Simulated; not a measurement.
# How long does CCSD(T) take for Au3Si?

Au3Si has 4 atoms, and is taken here with a charge of +1 and with spin multiplicity 1. A run at the CCSD(T)/def2-TZVP level (157 basis functions) needed 2.2 min, on 4 threads of an Arm Neoverse V2, building on an earlier run. Every run below took under five minutes.

Neighbour distances: Au–Au 2.72 Å, Au–Si 2.38 to 2.48 Å. Single points, computed with an electronic-structure code. Settings: def2-TZVP (157 functions); no search from other starts; core potential; started from an earlier run. Each run used 4 threads of an Arm Neoverse V2.

| Method | Energy (hartree) | Correlation energy (hartree) | HOMO–LUMO gap (eV) | Wall time | Notes |
| --- | --- | --- | --- | --- | --- |
| PBE-D4 | −696.52014 | – | 2.06 | 1.9 s |  |
| revPBE-D4 | −696.74557 | – | 2.07 | 2.0 s |  |
| r²SCAN-D4 | −696.67452 | – | 2.25 | 5.5 s | also forces |
| B3LYP-D4 | −696.69265 | – | 3.28 | 3.1 s |  |
| PBE0-D4 | −696.38938 | – | 3.56 | 2.7 s |  |
| r²SCAN0-D4 | −696.47764 | – | 3.70 | 6.0 s |  |
| RPA@PBE | −694.83401 | −1.80778 | – | 4.9 s | 5 frozen orbitals |
| CCSD(T) | −694.45492 | −1.33275 | – | 2.2 min | 5 frozen orbitals |

No ratio to PBE-D4 is drawn for the higher levels, because of different settings or a start from an earlier run.

The CCSD(T) run was launched with `dft run in.yaml --threads 4 --pin off --events-out ev --progress --plain --max-ram 3916MiB`.

Times are wall-clock times, each measured once on a host shared with other jobs, which makes it rough. The times of the program are those of a development build of December 2026. The results hold for the settings shown, and need not be converged.
